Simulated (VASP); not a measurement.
# Timings for K2P: PBE and HSE06

The system is a crystal of composition K2P. A run at the HSE06 level (3 atoms, 3×3×3 k mesh) needed 78 s in VASP, with 1 MPI rank on an Intel Xeon. Every run below took under five minutes.

Cell: 3 atoms, space group Fm-3m, edges of 4.861 Å, angles of 60°, 27.07 Å³ per atom. Single point, computed with VASP 6.6.1. Settings: plane waves to 400 eV with PAW (K_sv, P); a 3×3×3 k mesh; no spin polarisation. HSE06 took 78 s with 1 MPI rank on an Intel Xeon. Result: no gap, pressure 11.4 GPa.

The time of HSE06 includes a first step with PBE, which took 5.3 s.

Another cell: 3 atoms, space group Fm-3m, edges of 4.635 Å, angles of 60°, 23.47 Å³ per atom. Single point with fields on a grid, run with VASP 6.6.1. Settings: plane waves to 500 eV with PAW (K_sv, P); a 9×9×9 k mesh; no spin polarisation. PBE took 42 s with 1 MPI rank on an Intel Xeon. Result: no gap, pressure 20.3 GPa.

Each step of the HSE06 run was launched with `mpirun -np 1 vasp_std > vasp.out`.

Each time is the wall time of a single run on a host shared with other jobs, which makes it rough. The 3×3×3 mesh is coarse, and a denser one would cost more. The results hold for the settings shown, and need not be converged.
